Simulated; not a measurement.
# The cost of calculations on Hf7CuO15

The system is a supercell of composition Hf7CuO15 with a charge of +1 per cell. A run at the HSE06 level (23 atoms, 1×1×1 shifted k mesh) took 27 s, on 8 threads of an AMD EPYC 7R43 (Zen 3), building on an earlier run. Every run below took under a minute.

Cell: 23 atoms, edges of 7.471, 6.784 and 7.336 Å, angles of 63.8°, 65.7° and 61.7°, 12.35 Å³ per atom. Single points with forces, computed with an electronic-structure code. Settings: a 1×1×1 shifted k mesh; no spin polarisation. Hardware for each run: 8 threads of an AMD EPYC 7R43 (Zen 3).
- PBE (plane waves to 550 eV with PAW (an earlier set)): 4.9 s; gap 0.78 eV, largest force 0.019 eV/Å
- r²SCAN (plane waves to 500 eV with PAW (an earlier set)): 4.8 s; gap 1.00 eV, largest force 0.281 eV/Å
- HSE06 (plane waves to 420 eV with PAW (an earlier set); started from an earlier run; also populations and analysis of states): 27 s; gap 2.19 eV, largest force 0.586 eV/Å

No ratio to PBE is drawn for r²SCAN or HSE06, since the runs differ in settings.

The HSE06 run was launched with `dft run input.yaml --threads 8 --pin off --max-ram 18841MiB --backend cpu --events-out ev --progress --plain --runs-dir out`.

Each time is the wall time of a single run on a shared host, where other jobs can slow it. The program was a development build of December 2026, and later builds may differ in speed. Gaps lie between the cell's highest filled and lowest empty level on the k mesh. The 1×1×1 mesh is coarse, and a denser one would cost more. Results belong to these settings; their convergence is not shown here.
